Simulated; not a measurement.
# Al4Te6: results and run times by method

Al4Te6 has 10 atoms, and is taken here with a charge of −1 and with spin multiplicity 2. A run at the PBE0-DH/def2-mTZVPP level (304 basis functions) finished in 7.2 min, on 4 threads of an Arm Neoverse V1.

Neighbour distances: Al–Te 2.58 to 2.62 Å, Al–Al 2.74 to 2.84 Å. Single points, computed with an electronic-structure code. Settings: unrestricted; no search from other starts; core potential. Each one ran with 4 threads of an Arm Neoverse V1.

| Method | Basis | Energy (hartree) | Wall time | Notes |
| --- | --- | --- | --- | --- |
| PBE-D4 | def2-SVP (228 functions) | −2577.59442 | 54 s | started from an earlier run |
| r²SCAN-D4 | def2-SVP (228 functions) | −2578.68451 | 2.4 min | started from an earlier run; also forces |
| PBE0-D4 | def2-SVP (228 functions) | −2577.79261 | 76 s | started from an earlier run |
| PBE0-DH | def2-mTZVPP (304 functions) | −2577.43254 | 7.2 min | 44 frozen orbitals; also forces |

No ratio to PBE-D4/def2-SVP is drawn for r²SCAN-D4/def2-SVP, PBE0-D4/def2-SVP or PBE0-DH/def2-mTZVPP, because of different settings or a start from an earlier run.

The PBE0-DH/def2-mTZVPP run was launched with `dft run in.yaml --threads 4 --pin off --events-out ev --progress --plain --max-ram 6963MiB`.

Times are wall-clock times, each measured once on a host shared with other jobs, which makes it rough. The program was a development build of December 2026, and later builds may differ in speed. Results belong to these settings; their convergence is not shown here.
